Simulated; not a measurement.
# What HF and r²SCAN cost for CH6BInSi

CH6BInSi has 10 atoms, and is taken here as neutral and with spin multiplicity 1. A run at the r²SCAN-D4/def2-SVP level (102 basis functions) needed 1.9 s, on 2 threads of an Intel Xeon Platinum 8259CL (Cascade Lake). Every run below took under ten seconds.

Neighbour distances include: In–C 2.35 Å, Si–C 1.91 Å, B–Si 1.93 Å, Si–H 1.48 to 1.53 Å. Single points, run with an electronic-structure code. Hardware for each run: 2 threads of an Intel Xeon Platinum 8259CL (Cascade Lake).
- r²SCAN-D4 (def2-SVP, 102 functions; no search from other starts; core potential): 1.9 s; energy −545.99727 hartree, HOMO–LUMO gap 2.64 eV
- HF (STO-3G, 52 functions): 0.68 s; energy −6033.67249 hartree

No cost ratio is given, since the runs differ in settings.

The r²SCAN-D4/def2-SVP run was launched with `dft run input.yaml --threads 2 --pin off --max-ram 4350MiB --events-out events.jsonl --progress --plain --runs-dir runs`.

Each time is the wall time of a single run on a shared host, where other jobs can slow it. The times of the program are those of a development build of December 2026. Unless noted, its times include a search for a lower state from other starts. The results hold for the settings shown, and need not be converged.
